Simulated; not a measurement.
# The cost of calculations on NaNH2O

NaNH2O (SMILES N=[O+][NaH-]) has 5 atoms, and is taken here as neutral and with spin multiplicity 1. A run at the CCSD(T)/def2-TZVPP level (122 basis functions) finished in 20 s, on 1 thread of an Arm Neoverse V1. Every run below took under a minute.

Neighbour distances: Na–O 2.33 Å, N–O 1.22 Å, Na–H 1.63 Å, N–H 1.06 Å. Single points, computed with an electronic-structure code. Each one ran with 1 thread of an Arm Neoverse V1.

| Method | Basis | Energy (hartree) | Wall time | Notes |
| --- | --- | --- | --- | --- |
| r²SCAN-D4 | def2-SVP (53 functions) | −293.06305 | 2.2 s | no search from other starts |
| HF | STO-3G (21 functions) | −288.40204 | 0.10 s |  |

No cost ratio is given, since the runs differ in settings.

Another geometry was used too. Neighbour distances: Na–O 2.40 Å, N–O 1.20 Å, Na–H 1.96 Å, N–H 1.11 Å. Single point, computed with an electronic-structure code. Settings: def2-TZVPP (122 functions). CCSD(T) (3 frozen orbitals) took 20 s on 1 thread of an Arm Neoverse V1. Result: energy −292.91620 hartree, correlation energy −0.67065 hartree.

The CCSD(T)/def2-TZVPP run was launched with `dft run input.yaml --threads 1 --pin off --max-ram 2610MiB --events-out events.jsonl --progress --plain --runs-dir runs`.

Each time is the wall time of a single run on a host shared with other jobs, which makes it rough. The program was a development build of December 2026, and later builds may differ in speed. Unless noted, its times include a search for a lower state from other starts. Results belong to these settings; their convergence is not shown here.
